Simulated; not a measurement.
How long does r²SCAN take for Cu2In2Se3S?

The system is a crystal of composition Cu2In2Se3S. A relaxation of cell and atoms at the r²SCAN level (8 atoms, 8×8×8 k mesh) needed 6.9 min, on 4 threads of an Intel Xeon 6975P-C (Granite Rapids).

Starting cell: 8 atoms, space group C2, edges of 5.736, 5.736 and 7.044 Å, angles of 114°, 114° and 90°, 23.69 Å³ per atom. Relaxations of cell and atoms, run with an electronic-structure code. Settings: an 8×8×8 k mesh; no spin polarisation. Each one ran with 4 threads of an Intel Xeon 6975P-C (Granite Rapids).

Method  Basis        Relaxed volume (Å³/atom)  Gap (eV)  Wall time  Notes
PBE     PAW, 420 eV  24.47                     none      4.0 min    also fields on a grid
PBEsol  PAW, 420 eV  23.18                     none      3.7 min
r²SCAN  PAW, 500 eV  23.68                     0.15      6.9 min

No ratio to PBE is drawn for r²SCAN, since the runs differ in settings.

The r²SCAN run was launched with:
    dft run input.yaml --threads 4 --pin off --max-ram 10240MiB --backend cpu --events-out ev --progress --plain --runs-dir out

Each time is the wall time of a single run on a shared host, where other jobs can slow it. The program was a development build of December 2026, and later builds may differ in speed. Gaps are read on the k mesh, which can miss the band edges. The results hold for the settings shown, and need not be converged.
